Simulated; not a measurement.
The cost of calculations on C2H3SSi

C2H3SSi has 7 atoms, and is taken here with a charge of −1 and with spin multiplicity 1. A run at the CCSD(T)/def2-TZVPPD level (224 basis functions) took 58 s, on 2 threads of an Intel Xeon 6975P-C (Granite Rapids). Every run below took under a minute.

Neighbour distances: C–S 1.64 Å, Si–C 1.73 to 1.74 Å, S–H 1.38 Å, C–H 1.09 Å. Single points, run with an electronic-structure code. Settings: def2-TZVPPD (224 functions). Hardware for each run: 2 threads of an Intel Xeon 6975P-C (Granite Rapids).

Method     Energy (hartree)  Correlation energy (hartree)  HOMO–LUMO gap (eV)  Wall time  Notes
PBE-D4     −765.24785        –                             –                   2.4 s
r²SCAN-D4  −765.55700        –                             –                   3.9 s
B3LYP-D4   −765.70691        –                             –                   3.1 s
PBE0-D4    −765.29885        –                             2.93                3.4 s
ωB97M-V    −765.57027        –                             –                   10 s
CCSD(T)    −764.55722        −0.70683                      –                   58 s       12 frozen orbitals

At the same numerical settings on the same kind of machine, r²SCAN-D4 took about 1.7 times as long as PBE-D4, ωB97M-V about 4.2 times and CCSD(T) about 24 times.

The CCSD(T) run was launched with:
    dft run in.yaml --threads 2 --pin off --events-out ev --progress --plain --max-ram 4352MiB

Each time is the wall time of a single run on a host shared with other jobs, which makes it rough. The program was a development build of December 2026, and later builds may differ in speed. Unless noted, its times include a search for a lower state from other starts. Results belong to these settings; their convergence is not shown here.
